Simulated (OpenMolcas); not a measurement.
AgHS: results and run times by method

AgHS (SMILES [SH][Ag]) has 3 atoms, and is taken here as neutral and with spin multiplicity 1. A run at the CCSD(T)/def2-SVP level (54 basis functions) finished in 14 s in OpenMolcas, on 1 thread of an Arm Neoverse V1. Every run below took under a minute.

Neighbour distances: Ag–S 2.31 Å, S–H 1.33 Å. Single points, run with OpenMolcas 26.06. Each one ran with 1 thread of an Arm Neoverse V1.

Method   Basis                      Energy (hartree)  Correlation energy (hartree)  HOMO–LUMO gap (eV)  Dipole (D)  Wall time  Notes
revPBE   def2-TZVPD (95 functions)  −545.80204        –                             1.77                3.85        6.6 s      Cholesky decomposition; core potential
TPSS     def2-SVP (54 functions)    −545.60463        –                             1.94                3.67        13 s       core potential; also forces
HF       def2-SVP (54 functions)    −544.08741        –                             8.34                5.81        3.6 s      core potential; also forces
PBE0     def2-SVP (54 functions)    −545.49076        –                             3.56                4.12        9.0 s      core potential; also forces
B2PLYP   3-21G (51 functions)       −5571.97686       –                             –                   –           5.7 s      19 frozen orbitals
CCSD(T)  def2-SVP (54 functions)    −544.57201        −0.48460                      –                   –           14 s       5 frozen orbitals; core potential

With matching settings and hardware, PBE0/def2-SVP took about 0.70 times as long as TPSS/def2-SVP. A ratio under one can come from fewer iterations or a quieter host. No ratio to TPSS/def2-SVP is drawn for B2PLYP/3-21G or CCSD(T)/def2-SVP, since the runs differ in settings.

The CCSD(T)/def2-SVP run was launched with:
    pymolcas job.input > job.log

Each time is the wall time of a single run on a host shared with other jobs, which makes it rough. Results belong to these settings; their convergence is not shown here.
